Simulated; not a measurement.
How long does PBE0 take for KPt3?

KPt3 has 4 atoms, and is taken here with a charge of −1 and with spin multiplicity 1. A run at the PBE0-D4/def2-TZVPD level (165 basis functions) finished in 4.8 s, on 4 threads of an Arm Neoverse V2, building on an earlier run.

Neighbour distances: Pt–Pt 2.53 Å, K–Pt 3.17 Å. Single points, run with an electronic-structure code. Settings: def2-TZVPD (165 functions); no search from other starts; core potential; started from an earlier run. Hardware for each run: 4 threads of an Arm Neoverse V2.

Method     Energy (hartree)  HOMO–LUMO gap (eV)  Wall time
PBE-D4     −957.99355        –                   3.3 s
r²SCAN-D4  −958.16835        0.01                9.0 s
PBE0-D4    −957.83496        0.63                4.8 s

No ratio to PBE-D4 is drawn for r²SCAN-D4 or PBE0-D4, because of a start from an earlier run. The highest filled level lies above zero in at least one run, where the extra charge is then held only by the finite basis.

The PBE0-D4 run was launched with:
    dft run in.yaml --threads 4 --pin off --events-out ev --progress --plain --max-ram 3916MiB

Times are wall-clock times, each measured once on a shared host, where other jobs can slow it. The times of the program are those of a development build of December 2026. The results hold for the settings shown, and need not be converged.
